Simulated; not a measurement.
# The cost of calculations on C2H6AlClSi

C2H6AlClSi has 11 atoms, and is taken here as neutral and with spin multiplicity 1. A run at the CCSD(T)/def2-TZVPP level (272 basis functions) took 42 s, on 4 threads of an AMD EPYC 9R45 (Zen 5).

Neighbour distances include: Al–Cl 2.41 Å, Al–Si 2.43 Å, C–Cl 1.90 Å, Si–C 1.93 Å. Single points, run with an electronic-structure code. Each run used 4 threads of an AMD EPYC 9R45 (Zen 5).

| Method | Basis | Energy (hartree) | Correlation energy (hartree) | HOMO–LUMO gap (eV) | Dipole (D) | Wall time | Notes |
| --- | --- | --- | --- | --- | --- | --- | --- |
| PBE-D4 | def2-TZVPP (272 functions) | −1071.40402 | – | 4.08 | 1.31 | 1.2 s | also forces |
| r²SCAN-D4 | def2-TZVPP (272 functions) | −1071.84834 | – | 4.56 | 1.36 | 2.0 s | also forces |
| B3LYP-D4 | def2-TZVPP (272 functions) | −1072.05493 | – | 5.55 | 1.29 | 2.4 s | also forces |
| PBE0-D4 | def2-TZVPP (272 functions) | −1071.50386 | – | 5.92 | – | 1.5 s |  |
| ωB97X-V | def2-TZVPP (272 functions) | −1071.80337 | – | 10.04 | – | 3.5 s |  |
| B2PLYP | def2-TZVPP (272 functions) | −1071.52981 | – | – | – | 2.5 s | 17 frozen orbitals |
| MP2 | def2-QZVPP (504 functions) | −1070.42061 | −0.78614 | – | – | 9.0 s | 17 frozen orbitals |
| CCSD(T) | def2-TZVPP (272 functions) | −1070.42761 | −0.82495 | – | – | 42 s | 17 frozen orbitals |

At the same numerical settings on the same kind of machine, r²SCAN-D4/def2-TZVPP took about 1.6 times as long as PBE-D4/def2-TZVPP, and B3LYP-D4/def2-TZVPP about 1.9 times. No ratio to PBE-D4/def2-TZVPP is drawn for the other higher levels, since the runs differ in settings.

The CCSD(T)/def2-TZVPP run was launched with `dft run in.yaml --threads 4 --pin off --events-out ev --progress --plain --max-ram 10444MiB`.

Each time is the wall time of a single run on a host shared with other jobs, which makes it rough. The times of the program are those of a development build of December 2026. Unless noted, its times include a search for a lower state from other starts. The results hold for the settings shown, and need not be converged.
